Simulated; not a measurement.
# Timings for CHBeGeO: HF and r²SCAN

CHBeGeO (SMILES [BeH][Ge+]=[C]=O) has 5 atoms, and is taken here with a charge of +1 and with spin multiplicity 1. A run at the r²SCAN-D4/def2-SVP level (74 basis functions) finished in 2.1 s, on 2 threads of an Intel Xeon at 2.5 GHz (Skylake/Cascade Lake).

Neighbour distances: Ge–C 1.97 Å, Be–Ge 2.38 Å, C–O 1.13 Å, Be–H 1.29 Å. Single points, computed with an electronic-structure code. Each one ran with 2 threads of an Intel Xeon at 2.5 GHz (Skylake/Cascade Lake).

| Method | Basis | Energy (hartree) | Wall time | Notes |
| --- | --- | --- | --- | --- |
| r²SCAN-D4 | def2-SVP (74 functions) | −2204.87557 | 2.1 s | no search from other starts |
| HF | STO-3G (34 functions) | −2177.76603 | 0.49 s |  |

No ratio is drawn from the two times, since the runs differ in settings.

The r²SCAN-D4/def2-SVP run was launched with `dft run input.yaml --threads 2 --pin off --max-ram 4350MiB --events-out events.jsonl --progress --plain --runs-dir runs`.

Each time is the wall time of a single run on a shared host, where other jobs can slow it. The program was a development build of December 2026, and later builds may differ in speed. Unless noted, its times include a search for a lower state from other starts. Results belong to these settings; their convergence is not shown here.
